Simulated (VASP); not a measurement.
# Timings for CaAgF: PBE and r²SCAN

The system is a crystal of composition CaAgF. A run at the r²SCAN level (9 atoms, 3×3×5 k mesh) finished in 11 min in VASP, with 1 MPI rank on an AMD EPYC (Zen 5).

Cell: 9 atoms, space group P-62m, edges of 6.765, 6.765 and 4.008 Å, angles of 90°, 90° and 120°, 17.65 Å³ per atom. Single points with forces and stress, computed with VASP 6.6.1. Settings: no spin polarisation. Each one ran with 1 MPI rank on an AMD EPYC (Zen 5).

| Method | Basis | k mesh | Gap (eV) | Pressure (GPa) | Largest force (eV/Å) | Wall time |
| --- | --- | --- | --- | --- | --- | --- |
| PBE | PAW (Ag, Ca_sv, F), 600 eV | 4×4×6 | none | 7.4 | 0.930 | 4.2 min |
| r²SCAN | PAW (Ag, Ca_sv, F), 660 eV | 3×3×5 | 0.04 | 5.4 | 1.048 | 11 min |

No ratio is drawn from the two times, since the runs differ in settings. The forces show that the atoms are well away from equilibrium. The time of r²SCAN includes a first step with PBE, which took 3.8 min.

Each step of the r²SCAN run was launched with `mpirun -np 1 vasp_std > vasp.out`.

Times are wall-clock times, each measured once on a shared host, where other jobs can slow it. Gaps are read on the k mesh, which can miss the band edges. Results belong to these settings; their convergence is not shown here.
